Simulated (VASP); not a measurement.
A run of VASP 6.6.1 is set up as follows.

INCAR

```
SYSTEM = C
PREC = Accurate
ENCUT = 600
EDIFF = 1E-8
ISMEAR = 0
SIGMA = 0.01
LREAL = .False.
LASPH = .True.
NELM = 80
ALGO = Normal
ISIF = 3
LWAVE = .False.
LCHARG = .True.
GGA = PS
IBRION = 6
NFREE = 2
POTIM = 0.015
NSW = 1
```

The input KPOINTS:

```
Automatic mesh
0
Gamma
  11 11 11
  0 0 0
```

POSCAR

```
C
1.0
    0.0000000000      1.7833700000      1.7833700000
    1.7833700000      0.0000000000      1.7833700000
    1.7833700000      1.7833700000      0.0000000000
C
2
Direct
    0.7500000000      0.7500000000      0.7500000000
    0.5000000000      0.5000000000      0.5000000000
```

Potentials or basis: VASP PAW PBE potentials, release 64 (C).

The run is started by

```sh
$ cat potpaw_PBE.64/C/POTCAR > POTCAR
$ mpirun -np 1 vasp_std > vasp.out
```

Q: What does it give for the elastic constants C11, C12, C44?

A: 1045, 127, 562 GPa.

Q: What does it give for the Voigt bulk modulus?

A: 433 GPa.

Q: Predict the highest phonon frequency at Γ.

A: 1296 cm⁻¹.

Clamped-ion elastic tensor (GPa):
```
1045  127  127    0    0    0
 127 1045  127    0    0    0
 127  127 1045    0    0    0
   0    0    0  566    0    0
   0    0    0    0  566    0
   0    0    0    0    0  566
```

On the elastic constants: the cell is under a tension of 4.4 GPa (a pressure of −4.4 GPa), the mean of the first three numbers on the first "in kB" line of OUTCAR. By the convention of its IBRION = 6 tables, VASP leaves the pressure out of the nine constants of the upper-left block (C11, C12, …, C33). The slopes of stress against strain, which give the moduli and decide stability, include it. So 4.4 GPa was taken from those nine, and the others, such as C44, are unchanged. That makes C11 1045 GPa in place of 1050, and the Voigt bulk modulus 433 GPa in place of 437.

Caveat: the cell is under stress, which shifts elastic constants; the PAW data sets were made with another functional, which shifts forces and pressure a little.

The PBEsol elastic-constant run behind this (2 atoms in its input) took 98 s (wall time) on one MPI rank of Intel Xeon 6975P-C (Granite Rapids). The host was shared, so the time is rough.
